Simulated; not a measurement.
# What r²SCAN and CCSD(T) cost for C2H6KSn

C2H6KSn (SMILES [CH3][Sn]([CH3])[K]) has 10 atoms, and is taken here as neutral and with spin multiplicity 2. A run at the CCSD(T)/def2-SVP level (108 basis functions) needed 60 s, on 2 threads of an Intel Xeon at 2.7 GHz. Every run below took under five minutes.

Neighbour distances: K–Sn 3.41 Å, Sn–C 2.24 Å, C–H 1.10 Å. Single points, run with an electronic-structure code. Settings: unrestricted; core potential. Each run used 2 threads of an Intel Xeon at 2.7 GHz.
- PBE0 (def2-TZVPD, 220 functions; also forces): 20 s; energy −893.80312 hartree, dipole 9.28 D
- MP2 (def2-TZVPP, 229 functions; 11 frozen orbitals): 25 s; energy −892.60153 hartree, correlation energy −0.84530 hartree
- CCSD(T) (def2-SVP, 108 functions; 11 frozen orbitals): 60 s; energy −892.09227 hartree, correlation energy −0.50973 hartree

No ratio to PBE0/def2-TZVPD is drawn for MP2/def2-TZVPP or CCSD(T)/def2-SVP, since the runs differ in settings.

Another geometry was used too. Neighbour distances: K–Sn 3.35 Å, Sn–C 2.25 Å, C–H 1.09 Å. Single point, run with an electronic-structure code. Settings: def2-SVP (108 functions); unrestricted; no search from other starts; core potential. r²SCAN-D4 took 4.2 s on 2 threads of an Intel Xeon at 2.7 GHz. Result: energy −893.88164 hartree.

The CCSD(T)/def2-SVP run was launched with `dft run input.yaml --threads 2 --pin off --max-ram 4350MiB --events-out events.jsonl --progress --plain --runs-dir runs`.

Times are wall-clock times, each measured once on a shared host, where other jobs can slow it. The times of the program are those of a development build of December 2026. Unless noted, its times include a search for a lower state from other starts. Results belong to these settings; their convergence is not shown here.
